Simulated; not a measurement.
Timings for SnNH2Cl: r²SCAN, PBE0 and more

SnNH2Cl (SMILES [NH2][Sn][Cl]) has 5 atoms, and is taken here as neutral and with spin multiplicity 3, which need not be its ground state. A run at the PBE0/def2-TZVPD level (157 basis functions) needed 2.8 min, on 1 thread of an AMD EPYC (Zen 3). Every run below took under five minutes.

Neighbour distances: Sn–Cl 2.52 Å, Sn–N 2.22 Å, N–H 1.01 Å. Single points, computed with an electronic-structure code. Settings: unrestricted. Hardware for each run: 1 thread of an AMD EPYC (Zen 3).

Method     Basis                    Energy (hartree)  Wall time  Notes
r²SCAN-D4  def2-SVP (68 functions)  −730.27052        6.6 s      no search from other starts; core potential
HF         STO-3G (43 functions)    −6472.76431       3.6 s

No cost ratio is given, since the runs differ in settings.

Another geometry was used too. Neighbour distances: Sn–Cl 2.43 Å, Sn–N 2.04 Å, N–H 1.02 Å. Single point, computed with an electronic-structure code. Settings: def2-TZVPD (157 functions); unrestricted; core potential. PBE0 took 2.8 min on 1 thread of an AMD EPYC (Zen 3). Result: energy −730.24418 hartree.

The PBE0/def2-TZVPD run was launched with:
    dft run input.yaml --threads 1 --pin off --max-ram 2610MiB --events-out events.jsonl --progress --plain --runs-dir runs

Times are wall-clock times, each measured once on a host shared with other jobs, which makes it rough. The program was a development build of December 2026, and later builds may differ in speed. Unless noted, its times include a search for a lower state from other starts. The results hold for the settings shown, and need not be converged.
